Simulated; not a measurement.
# What HF and r²SCAN cost for C5H6F3N

C5H6F3N (SMILES C=CC=NCC(F)(F)F) has 15 atoms, and is taken here as neutral and with spin multiplicity 1. A run at the r²SCAN-D4/def2-SVP level (156 basis functions) finished in 1.9 s, on 4 threads of an Arm Neoverse V2. Every run below took under ten seconds.

Neighbour distances: C–F 1.33 to 1.34 Å, C–N 1.27 to 1.44 Å, C–C 1.33 to 1.52 Å, C–H 1.08 to 1.10 Å. Single points, run with an electronic-structure code. Hardware for each run: 4 threads of an Arm Neoverse V2.
- r²SCAN-D4 (def2-SVP, 156 functions; no search from other starts): 1.9 s; energy −547.70539 hartree
- HF (STO-3G, 51 functions): 0.18 s; energy −538.30175 hartree

No ratio is drawn from the two times, since the runs differ in settings.

The r²SCAN-D4/def2-SVP run was launched with `dft run input.yaml --threads 4 --pin off --max-ram 7830MiB --events-out events.jsonl --progress --plain --runs-dir runs`.

Each time is the wall time of a single run on a shared host, where other jobs can slow it. The times of the program are those of a development build of December 2026. Unless noted, its times include a search for a lower state from other starts. The results hold for the settings shown, and need not be converged.
